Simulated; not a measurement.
# Timings for CH6ClFMgO: HF and PBE0

CH6ClFMgO has 11 atoms, and is taken here as neutral and with spin multiplicity 1. A geometry optimisation at the PBE0-D4/def2-SVP level (108 basis functions) took 71 s, on 2 threads of an Arm Neoverse V1. Every run below took under five minutes.

Neighbour distances at the start include: Mg–Cl 2.40 Å, Mg–F 2.21 Å, Mg–C 2.08 Å, F–H 0.92 Å. No bond of normal length joins CH4ClFMg and H2O, which come within 2.19 Å. Geometry optimisation, computed with an electronic-structure code. Settings: def2-SVP (108 functions). PBE0-D4 took 71 s on 2 threads of an Arm Neoverse V1. Result: energy −876.32540 hartree, dipole 4.73 D.

Neighbour distances at the start include: Mg–Cl 2.23 Å, Mg–F 2.14 Å, Mg–C 2.16 Å, F–H 0.91 Å. No bond of normal length joins CH4ClFMg and H2O, which come within 2.19 Å. Geometry optimisation, run with an electronic-structure code. Settings: 6-31G* (95 functions). HF took 84 s on 2 threads of an Intel Xeon Platinum 8259CL (Cascade Lake). Result: energy −874.83448 hartree, dipole 6.10 D.

The PBE0-D4/def2-SVP run was launched with `dft run input.yaml --threads 2 --pin off --max-ram 3072MiB --backend cpu --events-out ev --progress --plain --runs-dir out`.

Each time is the wall time of a single run on a shared host, where other jobs can slow it. The program was a development build of December 2026, and later builds may differ in speed. Unless noted, its times include a search for a lower state from other starts. Results belong to these settings; their convergence is not shown here.
